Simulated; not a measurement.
# Cu4In4Se5S3: results and run times by method

The system is a periodic cell of composition Cu4In4Se5S3. A run at the HSE06 level (64 atoms, 1×1×1 shifted k mesh) took 77 s, on one NVIDIA GB300 GPU and 8 threads of an Arm Neoverse V2.

Cell: 64 atoms, space group P1, edges of 11.319, 11.303 and 11.383 Å, angles of 90°, 22.75 Å³ per atom. Single point with forces, populations and analysis of states, computed with an electronic-structure code. Settings: plane waves to 420 eV with PAW; a 1×1×1 shifted k mesh; no spin polarisation; symmetry off. HSE06 took 77 s on one NVIDIA GB300 GPU and 8 threads of an Arm Neoverse V2. Result: gap 1.96 eV, largest force 0.607 eV/Å.

The forces show that the atoms are well away from equilibrium.

Starting cell: 64 atoms, space group P1, edges of 11.313, 11.313 and 11.386 Å, angles of 90°, 22.77 Å³ per atom. Relaxation of the atoms and part of the cell, computed with an electronic-structure code. Further output: populations. Settings: plane waves to 420 eV with PAW; a 1×1×1 shifted k mesh; no spin polarisation; symmetry off. PBEsol took 19 s on one NVIDIA GB300 GPU and 8 threads of an Arm Neoverse V2. Result: relaxed volume 22.75 Å³/atom, gap 0.94 eV.

The HSE06 run was launched with `dft run in.yaml --threads 8 --pin off --max-ram 118750MiB --runs-dir r --events-out ev --progress --plain --backend cuda --devices 0,`.

Times are wall-clock times, each measured once on a shared host, where other jobs can slow it. Other jobs may have used the GPU too. The program was a development build of December 2026, and later builds may differ in speed. Gaps are read on the k mesh, which can miss the band edges. The results hold for the settings shown, and need not be converged.
